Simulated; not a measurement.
The cost of calculations on Lu3AlAs4

The system is a crystal of composition Lu3AlAs4. A run at the r²SCAN level (8 atoms, 4×4×4 k mesh) needed 20 s, on 2 threads of an Arm Neoverse V1.

Cell: 8 atoms, space group Pm-3m, edges of 5.621 Å, angles of 90°, 22.20 Å³ per atom. Single points with forces, stress and bands on a path, computed with an electronic-structure code. Settings: a 4×4×4 k mesh; no spin polarisation. Hardware for each run: 2 threads of an Arm Neoverse V1.

Method  Basis        Gap (eV)  Pressure (GPa)  Wall time
PBE     PAW, 420 eV  none      0.9             10 s
r²SCAN  PAW, 500 eV  none      0.0             20 s

No cost ratio is given, since the runs differ in settings.

The r²SCAN run was launched with:
    dft run input.yaml --threads 2 --pin off --max-ram 3686MiB --backend cpu --events-out ev --progress --plain --runs-dir out

Times are wall-clock times, each measured once on a host shared with other jobs, which makes it rough. The times of the program are those of a development build of December 2026. Results belong to these settings; their convergence is not shown here.
